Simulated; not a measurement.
# Timings for KZnI3: PBE and r²SCAN

The system is a crystal of composition KZnI3. A run at the r²SCAN level (5 atoms, 6×6×6 k mesh) finished in 61 s, on 1 thread of an Arm Neoverse V2. Every run below took under five minutes.

Cell: 5 atoms, space group R3m, edges of 6.371 Å, angles of 83°, 50.66 Å³ per atom. Single points with forces and stress, computed with an electronic-structure code. Settings: a 6×6×6 k mesh; no spin polarisation. Each one ran with 1 thread of an Arm Neoverse V2.

| Method | Basis | Gap (eV) | Pressure (GPa) | Largest force (eV/Å) | Wall time | Notes |
| --- | --- | --- | --- | --- | --- | --- |
| PBE | PAW, 420 eV | 2.53 | 0.0 | 0.002 | 4.0 min | also bands on a path, DOS, Bader charges and populations |
| r²SCAN | PAW, 500 eV | 3.01 | −0.5 | 0.158 | 61 s |  |

No cost ratio is given, since the runs differ in settings.

The r²SCAN run was launched with `dft run input.yaml --threads 1 --pin off --max-ram 2560MiB --backend cpu --events-out ev --progress --plain --runs-dir out`.

Each time is the wall time of a single run on a host shared with other jobs, which makes it rough. The times of the program are those of a development build of December 2026. Gaps are read on the k mesh, which can miss the band edges. The results hold for the settings shown, and need not be converged.
